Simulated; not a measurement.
# Cd14H34S14: results and run times by method

Cd14H34S14 has 62 atoms, and is taken here with a charge of −1 and with spin multiplicity 2. A run at the PBE0-D4/def2-TZVP level (1282 basis functions) needed 32 s, on one NVIDIA H100 GPU and 11 threads of an AMD EPYC 7R13 (Zen 3).

Neighbour distances include: Cd–Cd 3.11 to 3.16 Å, Cd–S 2.48 to 3.06 Å, Cd–H 1.68 to 2.11 Å, S–H 1.36 to 1.44 Å. No bond of normal length joins Cd14H30S14, H2 and H2, which come within 2.27 Å. Single points, computed with an electronic-structure code. Settings: def2-TZVP (1282 functions); unrestricted; no search from other starts; density fitting; core potential. Hardware for each run: one NVIDIA H100 GPU and 11 threads of an AMD EPYC 7R13 (Zen 3).

| Method | Energy (hartree) | Wall time | Notes |
| --- | --- | --- | --- |
| PBE-D4 | −7942.21588 | 15 s | started from an earlier run |
| PBE0-D4 | −7942.54958 | 32 s |  |
| r²SCAN0-D4 | −7944.41619 | 35 s | started from an earlier run |

No ratio to PBE-D4 is drawn for PBE0-D4 or r²SCAN0-D4, because of different settings or a start from an earlier run.

The PBE0-D4 run was launched with `dft run in.yaml --threads 11 --pin off --events-out ev --progress --plain --max-ram 174080MiB --backend cuda --devices 0, --max-vram 75GiB`.

Each time is the wall time of a single run on a host shared with other jobs, which makes it rough. The times of the program are those of a development build of December 2026. The results hold for the settings shown, and need not be converged.
